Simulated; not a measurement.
# Li2I3 at 8 levels of theory: results, times and hardware

Li2I3 has 5 atoms, and is taken here with a charge of −1 and with spin multiplicity 1. A run at the CCSD(T)/def2-SVPD level (129 basis functions) finished in 30 s, on 4 threads of an Arm Neoverse V1, building on an earlier run. Every run below took under a minute.

Neighbour distances: Li–I 2.51 to 2.63 Å. Single points, computed with an electronic-structure code. Settings: no search from other starts; core potential; started from an earlier run. Each run used 4 threads of an Arm Neoverse V1.

| Method | Basis | Energy (hartree) | Correlation energy (hartree) | HOMO–LUMO gap (eV) | Wall time | Notes |
| --- | --- | --- | --- | --- | --- | --- |
| BLYP-D4 | def2-TZVPD (211 functions) | −908.36032 | – | 3.92 | 2.6 s |  |
| PBE-D4 | def2-TZVPD (211 functions) | −908.43902 | – | 4.03 | 2.6 s | also forces |
| r²SCAN-D4 | def2-TZVPD (211 functions) | −908.86797 | – | 4.78 | 3.8 s |  |
| HF | def2-TZVPD (211 functions) | −905.25501 | – | 9.24 | 3.2 s |  |
| B3LYP-D4 | def2-TZVPD (211 functions) | −908.84250 | – | 5.17 | 3.8 s |  |
| PBE0-D4 | def2-TZVPD (211 functions) | −908.53301 | – | 5.59 | 3.5 s |  |
| MP2 | def2-TZVPD (211 functions) | −906.83139 | −1.57636 | – | 3.3 s | 12 frozen orbitals |
| CCSD(T) | def2-SVPD (129 functions) | −905.66443 | −0.43717 | – | 30 s | 12 frozen orbitals |

No ratio to PBE-D4/def2-TZVPD is drawn for the higher levels, since the runs differ in settings.

The CCSD(T)/def2-SVPD run was launched with `dft run in.yaml --threads 4 --pin off --events-out ev --progress --plain --max-ram 4787MiB`.

Times are wall-clock times, each measured once on a shared host, where other jobs can slow it. The program was a development build of December 2026, and later builds may differ in speed. Results belong to these settings; their convergence is not shown here.
